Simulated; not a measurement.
# What HF and r²SCAN cost for GePNH6O

GePNH6O (SMILES N.[OH][Ge]#[PH2]) has 10 atoms, and is taken here as neutral and with spin multiplicity 1. A run at the r²SCAN-D4/def2-SVP level (108 basis functions) finished in 2.5 s, on 2 threads of an Arm Neoverse V1. Every run below took under ten seconds.

Neighbour distances include: Ge–P 2.43 Å, Ge–O 1.79 Å, P–H 1.38 Å, O–H 0.95 Å. No bond of normal length joins GePH3O and NH3, which come within 2.44 Å. Single points, computed with an electronic-structure code. Each one ran with 2 threads of an Arm Neoverse V1.

| Method | Basis | Energy (hartree) | Wall time | Notes |
| --- | --- | --- | --- | --- |
| r²SCAN-D4 | def2-SVP (108 functions) | −2551.39914 | 2.5 s | no search from other starts |
| HF | STO-3G (43 functions) | −2519.70406 | 0.26 s |  |

No ratio is drawn from the two times, since the runs differ in settings.

The r²SCAN-D4/def2-SVP run was launched with `dft run input.yaml --threads 2 --pin off --max-ram 4350MiB --events-out events.jsonl --progress --plain --runs-dir runs`.

Times are wall-clock times, each measured once on a shared host, where other jobs can slow it. The times of the program are those of a development build of December 2026. Unless noted, its times include a search for a lower state from other starts. Results belong to these settings; their convergence is not shown here.
